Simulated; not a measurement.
# C4H11N: results and run times by method

C4H11N (SMILES C[NH+]C(C)C) has 16 atoms, and is taken here with a charge of +1 and with spin multiplicity 2. A run at the PBE0-D4/def2-TZVP level (221 basis functions) needed 23 s, on 2 threads of an AMD EPYC (Zen 3). Every run below took under a minute.

Neighbour distances: C–N 1.40 Å, C–C 1.52 to 1.56 Å, N–H 1.02 Å, C–H 1.09 to 1.10 Å. Single points, run with an electronic-structure code. Settings: unrestricted. Each run used 2 threads of an AMD EPYC (Zen 3).
- r²SCAN-D4 (def2-SVP, 125 functions; no search from other starts): 9.3 s; energy −213.21573 hartree
- HF (STO-3G, 36 functions): 0.75 s; energy −209.57679 hartree

No cost ratio is given, since the runs differ in settings.

Another geometry was used too. Neighbour distances: C–N 1.42 to 1.44 Å, C–C 1.52 to 1.55 Å, N–H 1.03 Å, C–H 1.10 to 1.11 Å. Single point, run with an electronic-structure code. Settings: def2-TZVP (221 functions); unrestricted. PBE0-D4 took 23 s on 2 threads of an AMD EPYC (Zen 3). Result: energy −213.32804 hartree.

The PBE0-D4/def2-TZVP run was launched with `dft run input.yaml --threads 2 --pin off --max-ram 4350MiB --events-out events.jsonl --progress --plain --runs-dir runs`.

Each time is the wall time of a single run on a host shared with other jobs, which makes it rough. The program was a development build of December 2026, and later builds may differ in speed. Unless noted, its times include a search for a lower state from other starts. The results hold for the settings shown, and need not be converged.
